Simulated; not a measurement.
# C2HAlB at 3 levels of theory: results, times and hardware

C2HAlB (SMILES B=C=[C-][Al]) has 5 atoms, and is taken here with a charge of −1 and with spin multiplicity 3, which need not be its ground state. A run at the CCSD(T)/def2-SVPD level (92 basis functions) finished in 8.4 s, on 1 thread of an Intel Xeon 6975P-C (Granite Rapids).

Neighbour distances: Al–C 1.89 Å, C–C 1.30 Å, B–C 1.39 Å, B–H 1.18 Å. Single points, computed with an electronic-structure code. Settings: unrestricted. Each run used 1 thread of an Intel Xeon 6975P-C (Granite Rapids).
- MP2 (def2-TZVPPD, 176 functions; 8 frozen orbitals): 14 s; energy −343.28972 hartree, correlation energy −0.42925 hartree
- CCSD(T) (def2-SVPD, 92 functions; 8 frozen orbitals): 8.4 s; energy −343.09583 hartree, correlation energy −0.42944 hartree

No ratio is drawn from the two times, since the runs differ in settings. ⟨S²⟩ of the unrestricted determinant reaches 2.20, against 2.00 for a pure spin state.

Another geometry was used too. Neighbour distances: Al–C 1.87 Å, C–C 1.31 Å, B–C 1.37 Å, B–H 1.18 Å. Single point, computed with an electronic-structure code. Settings: def2-SVPD (92 functions); unrestricted; no search from other starts. r²SCAN-D4 took 2.0 s on 1 thread of an Intel Xeon 6975P-C (Granite Rapids). Result: energy −343.76254 hartree.

The CCSD(T)/def2-SVPD run was launched with `dft run input.yaml --threads 1 --pin off --max-ram 2610MiB --events-out events.jsonl --progress --plain --runs-dir runs`.

Each time is the wall time of a single run on a host shared with other jobs, which makes it rough. The program was a development build of December 2026, and later builds may differ in speed. Unless noted, its times include a search for a lower state from other starts. Results belong to these settings; their convergence is not shown here.
